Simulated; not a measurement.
# InBSiH5O: results and run times by method

InBSiH5O has 9 atoms, and is taken here as neutral and with spin multiplicity 2. A run at the CCSD(T)/def2-SVP level (97 basis functions) needed 14 s, on 2 threads of an Intel Xeon 6975P-C (Granite Rapids). Every run below took under a minute.

Neighbour distances include: In–O 2.14 Å, Si–O 1.62 Å, B–Si 2.15 Å, Si–H 1.49 Å. Single points, computed with an electronic-structure code. Settings: unrestricted; core potential. Each one ran with 2 threads of an Intel Xeon 6975P-C (Granite Rapids).
- PBE0 (def2-TZVPD, 221 functions; also forces): 8.1 s; energy −582.54072 hartree, dipole 2.33 D
- MP2 (def2-TZVPP, 224 functions; 11 frozen orbitals): 8.7 s; energy −581.43160 hartree, correlation energy −0.75319 hartree
- CCSD(T) (def2-SVP, 97 functions; 11 frozen orbitals): 14 s; energy −580.95575 hartree, correlation energy −0.51662 hartree

No ratio to PBE0/def2-TZVPD is drawn for MP2/def2-TZVPP or CCSD(T)/def2-SVP, since the runs differ in settings.

Another geometry was used too. Neighbour distances include: In–O 2.20 Å, Si–O 1.57 Å, B–Si 2.12 Å, Si–H 1.47 Å. Single point, run with an electronic-structure code. Settings: def2-SVP (97 functions); unrestricted; no search from other starts; core potential. r²SCAN-D4 took 2.4 s on 2 threads of an Intel Xeon 6975P-C (Granite Rapids). Result: energy −582.53319 hartree.

The CCSD(T)/def2-SVP run was launched with `dft run input.yaml --threads 2 --pin off --max-ram 4350MiB --events-out events.jsonl --progress --plain --runs-dir runs`.

Times are wall-clock times, each measured once on a host shared with other jobs, which makes it rough. The program was a development build of December 2026, and later builds may differ in speed. Unless noted, its times include a search for a lower state from other starts. The results hold for the settings shown, and need not be converged.
